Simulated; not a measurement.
# Timings for BHSO3: r²SCAN, MP2 and more

BHSO3 (SMILES O=BOSO) has 6 atoms, and is taken here as neutral and with spin multiplicity 1. A run at the MP2/def2-TZVPP level (180 basis functions) took 11 s, on 1 thread of an Intel Xeon at 2.5 GHz (Skylake/Cascade Lake). Every run below took under a minute.

Neighbour distances: S–O 1.63 to 1.70 Å, B–O 1.21 to 1.33 Å, O–H 0.97 Å. Single points, computed with an electronic-structure code. Each run used 1 thread of an Intel Xeon at 2.5 GHz (Skylake/Cascade Lake).

| Method | Basis | Energy (hartree) | Correlation energy (hartree) | HOMO–LUMO gap (eV) | Dipole (D) | Wall time | Notes |
| --- | --- | --- | --- | --- | --- | --- | --- |
| PBE0 | def2-TZVPD (212 functions) | −649.06963 | – | 5.96 | 4.55 | 18 s | also forces |
| MP2 | def2-TZVPP (180 functions) | −648.50820 | −0.96045 | – | – | 11 s | 9 frozen orbitals |
| CCSD(T) | def2-SVP (79 functions) | −647.88213 | −0.79598 | – | – | 11 s | 9 frozen orbitals |

No ratio to PBE0/def2-TZVPD is drawn for MP2/def2-TZVPP or CCSD(T)/def2-SVP, since the runs differ in settings.

Another geometry was used too. Neighbour distances: S–O 1.62 to 1.67 Å, B–O 1.20 to 1.30 Å, O–H 0.97 Å. Single point, run with an electronic-structure code. Settings: def2-SVP (79 functions); no search from other starts. r²SCAN-D4 took 4.5 s on 1 thread of an Intel Xeon at 2.5 GHz (Skylake/Cascade Lake). Result: energy −648.87072 hartree.

A busy host probably lengthened the run of r²SCAN-D4.

The MP2/def2-TZVPP run was launched with `dft run input.yaml --threads 1 --pin off --max-ram 2610MiB --events-out events.jsonl --progress --plain --runs-dir runs`.

Each time is the wall time of a single run on a shared host, where other jobs can slow it. The times of the program are those of a development build of December 2026. Unless noted, its times include a search for a lower state from other starts. Results belong to these settings; their convergence is not shown here.
